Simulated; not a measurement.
PH5O at 11 levels of theory: results, times and hardware

PH5O (SMILES O.P) has 7 atoms, and is taken here as neutral and with spin multiplicity 1. A run at the CCSD(T)/def2-TZVPPD level (173 basis functions) took 18 s, on 2 threads of an Arm Neoverse V2. Every run below took under a minute.

Neighbour distances: P–H 1.42 Å, O–H 0.96 Å. No bond of normal length joins H2O and PH3, which come within 2.57 Å. Single points, computed with an electronic-structure code. Hardware for each run: 2 threads of an Arm Neoverse V2.

Method     Basis                        Energy (hartree)  Correlation energy (hartree)  HOMO–LUMO gap (eV)  Wall time  Notes
PBE-D4     def2-TZVPPD (173 functions)  −419.37405        –                             –                   1.1 s
revPBE-D4  def2-TZVPPD (173 functions)  −419.54125        –                             –                   1.1 s
B97M-V     def2-TZVPPD (173 functions)  −419.50641        –                             –                   6.0 s
r²SCAN-D4  def2-TZVPPD (173 functions)  −419.55082        –                             –                   2.3 s
HF         STO-3G (19 functions)        −413.60052        –                             –                   0.10 s
B3LYP-D4   def2-TZVPPD (173 functions)  −419.65368        –                             –                   1.9 s
PBE0-D4    def2-TZVPPD (173 functions)  −419.40628        –                             8.23                1.8 s
ωB97M-V    def2-TZVPPD (173 functions)  −419.55623        –                             –                   5.0 s
B2PLYP     def2-TZVPPD (173 functions)  −419.44278        –                             –                   2.9 s      6 frozen orbitals
MP2        def2-QZVPPD (307 functions)  −419.03130        −0.46886                      –                   7.0 s      6 frozen orbitals
CCSD(T)    def2-TZVPPD (173 functions)  −419.03525        −0.48599                      –                   18 s       6 frozen orbitals

At the same numerical settings on the same kind of machine, ωB97M-V/def2-TZVPPD took about 4.4 times as long as PBE-D4/def2-TZVPPD, B2PLYP/def2-TZVPPD about 2.5 times and CCSD(T)/def2-TZVPPD about 16 times. No ratio to PBE-D4/def2-TZVPPD is drawn for MP2/def2-QZVPPD, since the runs differ in settings.

The CCSD(T)/def2-TZVPPD run was launched with:
    dft run in.yaml --threads 2 --pin off --events-out ev --progress --plain --max-ram 5222MiB

Times are wall-clock times, each measured once on a shared host, where other jobs can slow it. The program was a development build of December 2026, and later builds may differ in speed. Unless noted, its times include a search for a lower state from other starts. Results belong to these settings; their convergence is not shown here.
